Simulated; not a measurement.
# What HF and r²SCAN cost for AlPNH4F

AlPNH4F (SMILES F[PH+]1[NH][AlH2-]1) has 8 atoms, and is taken here as neutral and with spin multiplicity 1. A run at the r²SCAN-D4/def2-SVP level (84 basis functions) took 1.3 s, on 2 threads of an Arm Neoverse V2. Every run below took under ten seconds.

Neighbour distances include: Al–P 2.59 Å, P–F 1.65 Å, P–N 1.68 Å, Al–N 1.82 Å. Single points, computed with an electronic-structure code. Each one ran with 2 threads of an Arm Neoverse V2.

| Method | Basis | Energy (hartree) | Wall time | Notes |
| --- | --- | --- | --- | --- |
| r²SCAN-D4 | def2-SVP (84 functions) | −740.37589 | 1.3 s | no search from other starts |
| HF | STO-3G (32 functions) | −730.02384 | 0.10 s |  |

No ratio is drawn from the two times, since the runs differ in settings.

The r²SCAN-D4/def2-SVP run was launched with `dft run input.yaml --threads 2 --pin off --max-ram 4350MiB --events-out events.jsonl --progress --plain --runs-dir runs`.

Times are wall-clock times, each measured once on a host shared with other jobs, which makes it rough. The program was a development build of December 2026, and later builds may differ in speed. Unless noted, its times include a search for a lower state from other starts. The results hold for the settings shown, and need not be converged.
